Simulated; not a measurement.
# What PBE and CCSD(T) cost for InNH3

InNH3 (SMILES [NH][InH2]) has 5 atoms, and is taken here as neutral and with spin multiplicity 2. A run at the CCSD(T)/def2-TZVPP level (123 basis functions) finished in 65 s, on 2 threads of an Arm Neoverse N1.

Neighbour distances: In–N 2.06 Å, In–H 1.72 Å, N–H 1.02 Å. Single points, run with an electronic-structure code. Settings: def2-TZVPP (123 functions); unrestricted; core potential. Hardware for each run: 2 threads of an Arm Neoverse N1.

| Method | Energy (hartree) | Correlation energy (hartree) | Wall time | Notes |
| --- | --- | --- | --- | --- |
| PBE-D4 | −246.54639 | – | 4.1 s |  |
| r²SCAN-D4 | −246.65673 | – | 8.5 s |  |
| B3LYP-D4 | −246.69162 | – | 4.8 s |  |
| PBE0-D4 | −246.54895 | – | 4.3 s |  |
| ωB97M-V | −246.53147 | – | 20 s |  |
| CCSD(T) | −245.85741 | −0.50218 | 65 s | 5 frozen orbitals |

No ratio to PBE-D4 is drawn for the higher levels, because of different settings or searches for a lower state.

Another geometry was used too. Neighbour distances: In–N 2.09 Å, In–H 1.73 Å, N–H 1.03 Å. Single points, run with an electronic-structure code. Settings: def2-TZVPP (123 functions); unrestricted; core potential. Each one ran with 1 thread of an Arm Neoverse V1.

| Method | Energy (hartree) | Correlation energy (hartree) | Wall time | Notes |
| --- | --- | --- | --- | --- |
| PBE | −246.54430 | – | 5.7 s |  |
| HF | −245.35480 | – | 7.5 s |  |
| MP2 | −245.82137 | −0.46656 | 7.5 s | 5 frozen orbitals |

No ratio to PBE is drawn for MP2, since the runs differ in settings.

The CCSD(T) run was launched with `dft run in.yaml --threads 2 --pin off --events-out ev --progress --plain --max-ram 4352MiB`.

Each time is the wall time of a single run on a host shared with other jobs, which makes it rough. The program was a development build of December 2026, and later builds may differ in speed. Unless noted, its times include a search for a lower state from other starts. Results belong to these settings; their convergence is not shown here.
